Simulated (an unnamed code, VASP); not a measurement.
# SrMgF4: results and run times by method

The system is a crystal of composition SrMgF4. A relaxation of cell and atoms at the r²SCAN+rVV10 level (12 atoms, 6×6×4 k mesh) needed 3.5 min in the unnamed code, on 4 threads of an AMD EPYC (Zen 3).

Starting cell: 12 atoms, space group Cmcm, edges of 7.658, 7.658 and 5.504 Å, angles of 90°, 90° and 149.5°, 13.64 Å³ per atom. Relaxation of cell and atoms, computed with the unnamed code. Settings: plane waves to 500 eV with PAW; a 6×6×4 k mesh; no spin polarisation. r²SCAN+rVV10 took 3.5 min on 4 threads of an AMD EPYC (Zen 3). Result: relaxed volume 13.21 Å³/atom, gap 7.40 eV.

The cell is the same as at the start above. Single point with forces and stress, computed with VASP 6.6.1. Settings: plane waves to 600 eV with PAW (F, Mg, Sr_sv); a 6×6×4 k mesh; no spin polarisation; PBEsol. Result: gap 6.34 eV, pressure −0.2 GPa, largest force 0.049 eV/Å.

The r²SCAN+rVV10 run was launched with `dft run input.yaml --threads 4 --pin off --max-ram 4608MiB --backend cpu --events-out ev --progress --plain --runs-dir out`.

Each time is the wall time of a single run on a host shared with other jobs, which makes it rough. The unnamed code was a development build of December 2026, and later builds may differ in speed. Gaps are read on the k mesh, which can miss the band edges. Results belong to these settings; their convergence is not shown here.
